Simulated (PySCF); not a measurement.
# BeH4O2Cl2 at 2 levels of theory: results, times and hardware

BeH4O2Cl2 has 9 atoms, and is taken here with a charge of −1 and with spin multiplicity 2. A run at the B3LYP-D3(BJ)/ma-def2-SVP level (113 basis functions) took 5.2 s in PySCF, on 1 thread of an Arm Neoverse V1. Every run below took under ten seconds.

Neighbour distances: Be–Cl 1.98 Å, Be–O 1.75 to 1.76 Å, O–H 0.98 Å. Single points, run with PySCF 2.14.0 (with in-house routines). Settings: ma-def2-SVP (113 functions); unrestricted; density fitting. Hardware for each run: 1 thread of an Arm Neoverse V1.

| Method | Energy (hartree) | Wall time |
| --- | --- | --- |
| B3LYP-D3(BJ) | −1087.86094 | 5.2 s |
| CAM-B3LYP-D3(BJ) | −1087.77634 | 6.8 s |

The highest filled level lies above zero in at least one run, where the extra charge is then held only by the finite basis.

Each time is the wall time of a single run on a host shared with other jobs, which makes it rough. The results hold for the settings shown, and need not be converged.
